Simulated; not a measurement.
# C5H12OSi at 3 levels of theory: results, times and hardware

C5H12OSi (SMILES CC=CCO[SiH2]C) has 19 atoms, and is taken here as neutral and with spin multiplicity 1. A run at the CCSD(T)/def2-SVP level (162 basis functions) needed 53 s, on 4 threads of an Arm Neoverse V1.

Neighbour distances include: Si–O 1.67 Å, Si–C 1.87 Å, C–O 1.42 Å, C–C 1.34 to 1.50 Å. Single points, computed with an electronic-structure code. Each one ran with 4 threads of an Arm Neoverse V1.
- MP2 (def2-TZVPP, 396 functions; 11 frozen orbitals): 13 s; energy −561.47212 hartree, correlation energy −1.20812 hartree
- CCSD(T) (def2-SVP, 162 functions; 11 frozen orbitals): 53 s; energy −560.94415 hartree, correlation energy −1.09431 hartree

No ratio is drawn from the two times, since the runs differ in settings.

Another geometry was used too. Neighbour distances include: Si–O 1.62 Å, Si–C 1.89 Å, C–O 1.40 Å, C–C 1.32 to 1.50 Å. Single point, computed with an electronic-structure code. Settings: def2-SVP (162 functions); no search from other starts. r²SCAN-D4 took 2.2 s on 4 threads of an Arm Neoverse V1. Result: energy −561.99536 hartree.

The CCSD(T)/def2-SVP run was launched with `dft run input.yaml --threads 4 --pin off --max-ram 7830MiB --events-out events.jsonl --progress --plain --runs-dir runs`.

Times are wall-clock times, each measured once on a shared host, where other jobs can slow it. The times of the program are those of a development build of December 2026. Unless noted, its times include a search for a lower state from other starts. Results belong to these settings; their convergence is not shown here.
